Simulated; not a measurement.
# The cost of calculations on CH5AlB

CH5AlB has 8 atoms, and is taken here with a charge of −1 and with spin multiplicity 1. A run at the CCSD(T)/def2-TZVPPD level (207 basis functions) needed 42 s, on 2 threads of an Arm Neoverse V1. Every run below took under a minute.

Neighbour distances include: Al–C 1.98 Å, Al–B 2.37 Å, B–C 1.62 Å, Al–H 1.88 Å. Single points, computed with an electronic-structure code. Settings: def2-TZVPPD (207 functions). Hardware for each run: 2 threads of an Arm Neoverse V1.

| Method | Energy (hartree) | Correlation energy (hartree) | HOMO–LUMO gap (eV) | Wall time | Notes |
| --- | --- | --- | --- | --- | --- |
| PBE-D4 | −308.19447 | – | – | 2.4 s |  |
| r²SCAN-D4 | −308.35609 | – | – | 4.6 s |  |
| B3LYP-D4 | −308.47322 | – | – | 3.4 s |  |
| PBE0-D4 | −308.23038 | – | 3.53 | 3.1 s |  |
| ωB97M-V | −308.36511 | – | – | 11 s |  |
| CCSD(T) | −307.82908 | −0.45123 | – | 42 s | 7 frozen orbitals |

On like hardware and at like settings, r²SCAN-D4 took about 1.9 times as long as PBE-D4, ωB97M-V about 4.6 times and CCSD(T) about 17 times.

The CCSD(T) run was launched with `dft run in.yaml --threads 2 --pin off --events-out ev --progress --plain --max-ram 4352MiB`.

Times are wall-clock times, each measured once on a host shared with other jobs, which makes it rough. The times of the program are those of a development build of December 2026. Unless noted, its times include a search for a lower state from other starts. The results hold for the settings shown, and need not be converged.
